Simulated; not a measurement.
# Timings for VOBr2: PBE and r²SCAN

The system is a crystal of composition VOBr2. A run at the r²SCAN level (4 atoms, 8×8×10 k mesh) needed 46 s, on 1 thread of an Intel Xeon 6975P-C (Granite Rapids). Every run below took under a minute.

Starting cell: 4 atoms, space group P4/mmm, edges of 4.556, 4.556 and 4.021 Å, angles of 90°, 20.86 Å³ per atom. Relaxation of cell and atoms, run with an electronic-structure code. Further output: populations. Settings: plane waves to 420 eV with PAW; a 3×3×4 k mesh; spin-polarised. PBE took 21 s on 1 thread of an Intel Xeon 6975P-C (Granite Rapids). Result: relaxed volume 24.04 Å³/atom, no gap, net moment 1.00 μB.

Another cell: 4 atoms, space group P4/mmm, edges of 5.128, 5.128 and 3.599 Å, angles of 90°, 23.66 Å³ per atom. Single point with forces, stress and populations, computed with an electronic-structure code. Settings: plane waves to 500 eV with PAW; an 8×8×10 k mesh; spin-polarised. r²SCAN took 46 s on 1 thread of an Intel Xeon 6975P-C (Granite Rapids). Result: no gap, pressure −1.2 GPa, net moment 1.01 μB.

The r²SCAN run was launched with `dft run input.yaml --threads 1 --pin off --max-ram 2560MiB --backend cpu --events-out ev --progress --plain --runs-dir out`.

Each time is the wall time of a single run on a shared host, where other jobs can slow it. The program was a development build of December 2026, and later builds may differ in speed. With spin, its times can include a search for a lower state. The 3×3×4 mesh is coarse, and a denser one would cost more. Some runs may not have reached the lowest state. The results hold for the settings shown, and need not be converged.
